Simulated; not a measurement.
# LiCaGe2 at 2 levels of theory: results, times and hardware

The system is a crystal of composition LiCaGe2. A relaxation of cell and atoms at the r²SCAN level (16 atoms, 4×8×3 k mesh) took 73 s, on 6 threads of an AMD EPYC 9R14 (Zen 4).

Starting cell: 16 atoms, space group Pnma, edges of 8.070, 3.930 and 10.770 Å, angles of 90°, 21.35 Å³ per atom. Relaxation of cell and atoms, run with an electronic-structure code. Settings: plane waves to 500 eV with PAW (an earlier set); a 4×8×3 k mesh; no spin polarisation. r²SCAN took 73 s on 6 threads of an AMD EPYC 9R14 (Zen 4). Result: relaxed volume 21.00 Å³/atom, no gap.

Starting cell: 16 atoms, space group Pnma, edges of 8.021, 3.909 and 10.702 Å, angles of 90°, 20.97 Å³ per atom. Relaxation of cell and atoms, computed with an electronic-structure code. Settings: plane waves to 420 eV with PAW; a 4×8×4 k mesh; no spin polarisation. PBE took 5.8 min on 1 thread of an Intel Xeon Platinum 8259CL (Cascade Lake). Result: relaxed volume 21.31 Å³/atom, no gap.

The r²SCAN run was launched with `dft run input.yaml --threads 6 --pin off --max-ram 14336MiB --backend cpu --events-out ev --progress --plain --runs-dir out`.

Each time is the wall time of a single run on a shared host, where other jobs can slow it. The times of the program are those of a development build of December 2026. The results hold for the settings shown, and need not be converged.
